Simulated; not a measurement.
# The cost of calculations on SnH3O

SnH3O has 5 atoms, and is taken here as neutral and with spin multiplicity 2. A run at the CCSD(T)/def2-SVP level (55 basis functions) finished in 5.7 s, on 1 thread of an Arm Neoverse V2. Every run below took under a minute.

Neighbour distances: Sn–O 2.02 Å, Sn–H 1.71 Å. Single points, computed with an electronic-structure code. Settings: def2-SVP (55 functions); unrestricted; core potential. Each one ran with 1 thread of an Arm Neoverse V2.

| Method | Energy (hartree) | Correlation energy (hartree) | Wall time | Notes |
| --- | --- | --- | --- | --- |
| PBE | −291.05869 | – | 5.1 s |  |
| r²SCAN | −291.19256 | – | 14 s |  |
| HF | −289.81695 | – | 1.9 s |  |
| B3LYP | −291.22718 | – | 5.1 s |  |
| PBE0-D4 | −291.07482 | – | 4.8 s |  |
| ωB97M-V | −291.06463 | – | 26 s |  |
| MP2 | −290.07632 | −0.25937 | 1.7 s | 5 frozen orbitals |
| CCSD(T) | −290.11717 | −0.30022 | 5.7 s | 5 frozen orbitals |

No ratio to PBE is drawn for the higher levels, because of different settings or searches for a lower state. MP2 gives 86 % of the correlation energy of CCSD(T).

The CCSD(T) run was launched with `dft run input.yaml --threads 1 --pin off --max-ram 3480MiB --events-out events.jsonl --progress --plain --runs-dir runs`.

Each time is the wall time of a single run on a host shared with other jobs, which makes it rough. The program was a development build of December 2026, and later builds may differ in speed. Unless noted, its times include a search for a lower state from other starts. The results hold for the settings shown, and need not be converged.
